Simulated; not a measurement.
# GaAlSiH3O at 2 levels of theory: results, times and hardware

GaAlSiH3O has 7 atoms, and is taken here as neutral and with spin multiplicity 2. A run at the r²SCAN-D4/def2-SVP level (97 basis functions) finished in 2.1 s, on 2 threads of an Intel Xeon 6975P-C (Granite Rapids). Every run below took under ten seconds.

Neighbour distances include: Ga–Si 2.90 Å, Ga–O 1.93 Å, Al–Si 2.67 Å, Si–O 1.65 Å. Single points, computed with an electronic-structure code. Settings: unrestricted. Hardware for each run: 2 threads of an Intel Xeon 6975P-C (Granite Rapids).

| Method | Basis | Energy (hartree) | Wall time | Notes |
| --- | --- | --- | --- | --- |
| r²SCAN-D4 | def2-SVP (97 functions) | −2533.22217 | 2.1 s | no search from other starts |
| HF | STO-3G (44 functions) | −2501.15354 | 7.5 s |  |

No cost ratio is given, since the runs differ in settings. ⟨S²⟩ of the unrestricted determinant reaches 1.76, against 0.75 for a pure spin state.

The r²SCAN-D4/def2-SVP run was launched with `dft run input.yaml --threads 2 --pin off --max-ram 4350MiB --events-out events.jsonl --progress --plain --runs-dir runs`.

Each time is the wall time of a single run on a host shared with other jobs, which makes it rough. The program was a development build of December 2026, and later builds may differ in speed. Unless noted, its times include a search for a lower state from other starts. The results hold for the settings shown, and need not be converged.
